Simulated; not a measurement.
# Timings for CH2CuNO: LDA, CCSD(T) and more

CH2CuNO has 6 atoms, and is taken here as neutral and with spin multiplicity 1. A run at the CCSD(T)/def2-TZVPP level (185 basis functions) finished in 46 s, on 4 threads of an Arm Neoverse V2, building on an earlier run. Every run below took under a minute.

Neighbour distances: Cu–N 1.80 Å, Cu–C 1.80 Å, C–O 1.14 Å, N–H 1.02 Å. Single points, run with an electronic-structure code. Settings: no search from other starts. Hardware for each run: 4 threads of an Arm Neoverse V2.

| Method | Basis | Energy (hartree) | Correlation energy (hartree) | HOMO–LUMO gap (eV) | Wall time | Notes |
| --- | --- | --- | --- | --- | --- | --- |
| LDA | def2-TZVP (150 functions) | −1805.81929 | – | 1.91 | 0.75 s | started from an earlier run |
| revPBE-D4 | def2-TZVP (150 functions) | −1809.77613 | – | 1.96 | 1.2 s | started from an earlier run |
| B97M-V | def2-TZVP (150 functions) | −1809.53300 | – | 2.24 | 4.3 s | started from an earlier run |
| r²SCAN-D4 | def2-TZVP (150 functions) | −1809.80928 | – | 2.25 | 2.6 s | started from an earlier run |
| HF | 6-31G (58 functions) | −1806.88632 | – | 9.42 | 0.25 s |  |
| BHLYP-D4 | def2-TZVP (150 functions) | −1809.72929 | – | 5.71 | 1.8 s | started from an earlier run |
| PBE0-D4 | def2-TZVP (150 functions) | −1809.46102 | – | 3.78 | 1.6 s | started from an earlier run |
| r²SCANh-D4 | def2-TZVP (150 functions) | −1809.76885 | – | 2.94 | 2.8 s | started from an earlier run |
| B2PLYP | def2-TZVP (150 functions) | −1809.48670 | – | – | 2.7 s | 12 frozen orbitals; started from an earlier run |
| MP2 | def2-TZVP (150 functions) | −1808.40455 | −1.07245 | – | 1.4 s | 12 frozen orbitals; started from an earlier run |
| RPA@PBE | def2-TZVP (150 functions) | −1808.72289 | −1.48383 | – | 2.5 s | 12 frozen orbitals; started from an earlier run |
| CCSD(T) | def2-TZVPP (185 functions) | −1808.46203 | −1.12594 | – | 46 s | 12 frozen orbitals; started from an earlier run |

No ratio to LDA/def2-TZVP is drawn for the higher levels, because of different settings or a start from an earlier run.

The CCSD(T)/def2-TZVPP run was launched with `dft run in.yaml --threads 4 --pin off --events-out ev --progress --plain --max-ram 3916MiB`.

Times are wall-clock times, each measured once on a shared host, where other jobs can slow it. The times of the program are those of a development build of December 2026. Results belong to these settings; their convergence is not shown here.
